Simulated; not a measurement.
# What HF and r²SCAN cost for C2H7BO

C2H7BO (SMILES [BH3-][O+]=CC) has 11 atoms, and is taken here as neutral and with spin multiplicity 1. A run at the r²SCAN-D4/def2-SVP level (91 basis functions) took 1.2 s, on 2 threads of an Arm Neoverse V2. Every run below took under ten seconds.

Neighbour distances include: C–O 1.23 Å, B–O 1.53 Å, C–C 1.47 Å, C–H 1.08 to 1.09 Å. Single points, computed with an electronic-structure code. Each one ran with 2 threads of an Arm Neoverse V2.

| Method | Basis | Energy (hartree) | Wall time | Notes |
| --- | --- | --- | --- | --- |
| r²SCAN-D4 | def2-SVP (91 functions) | −180.21490 | 1.2 s | no search from other starts |
| HF | STO-3G (27 functions) | −177.06207 | 0.10 s |  |

No ratio is drawn from the two times, since the runs differ in settings.

The r²SCAN-D4/def2-SVP run was launched with `dft run input.yaml --threads 2 --pin off --max-ram 4350MiB --events-out events.jsonl --progress --plain --runs-dir runs`.

Each time is the wall time of a single run on a host shared with other jobs, which makes it rough. The program was a development build of December 2026, and later builds may differ in speed. Unless noted, its times include a search for a lower state from other starts. The results hold for the settings shown, and need not be converged.
